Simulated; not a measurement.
# Timings for C4H4BrClF2: r²SCAN, CCSD(T) and more

C4H4BrClF2 (SMILES C=CC(Cl)C(F)(F)Br) has 12 atoms, and is taken here as neutral and with spin multiplicity 1. A run at the CCSD(T)/def2-SVP level (154 basis functions) needed 77 s, on 4 threads of an Arm Neoverse V1. Every run below took under five minutes.

Neighbour distances include: C–Br 1.96 Å, C–Cl 1.80 Å, C–F 1.33 Å, C–C 1.33 to 1.53 Å. Single points, computed with an electronic-structure code. Hardware for each run: 4 threads of an Arm Neoverse V1.
- MP2 (def2-TZVPP, 332 functions; 20 frozen orbitals): 16 s; energy −3386.33103 hartree, correlation energy −1.61171 hartree
- CCSD(T) (def2-SVP, 154 functions; 20 frozen orbitals): 77 s; energy −3385.17428 hartree, correlation energy −1.35362 hartree

No cost ratio is given, since the runs differ in settings.

Another geometry was used too. Neighbour distances include: C–Br 1.95 Å, C–Cl 1.80 Å, C–F 1.34 Å, C–C 1.32 to 1.53 Å. Single point, computed with an electronic-structure code. Settings: def2-SVP (154 functions); no search from other starts. r²SCAN-D4 took 3.3 s on 4 threads of an Arm Neoverse V1. Result: energy −3387.91240 hartree.

The CCSD(T)/def2-SVP run was launched with `dft run input.yaml --threads 4 --pin off --max-ram 7830MiB --events-out events.jsonl --progress --plain --runs-dir runs`.

Times are wall-clock times, each measured once on a host shared with other jobs, which makes it rough. The program was a development build of December 2026, and later builds may differ in speed. Unless noted, its times include a search for a lower state from other starts. The results hold for the settings shown, and need not be converged.
